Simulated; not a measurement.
# Timings for Al2NH5O: HF and r²SCAN

Al2NH5O has 9 atoms, and is taken here as neutral and with spin multiplicity 1. A run at the r²SCAN-D4/def2-SVP level (89 basis functions) needed 3.3 s, on 1 thread of an Arm Neoverse V1.

Neighbour distances include: Al–Al 2.59 Å, Al–O 1.67 Å, Al–H 1.74 Å, O–H 0.95 Å. No bond of normal length joins Al2H2O and NH3, which come within 1.94 Å. Single points, computed with an electronic-structure code. Hardware for each run: 1 thread of an Arm Neoverse V1.
- r²SCAN-D4 (def2-SVP, 89 functions; no search from other starts): 3.3 s; energy −617.46090 hartree
- HF (STO-3G, 33 functions): 0.18 s; energy −608.36996 hartree

No cost ratio is given, since the runs differ in settings.

The r²SCAN-D4/def2-SVP run was launched with `dft run input.yaml --threads 1 --pin off --max-ram 2610MiB --events-out events.jsonl --progress --plain --runs-dir runs`.

Times are wall-clock times, each measured once on a host shared with other jobs, which makes it rough. The program was a development build of December 2026, and later builds may differ in speed. Unless noted, its times include a search for a lower state from other starts. The results hold for the settings shown, and need not be converged.
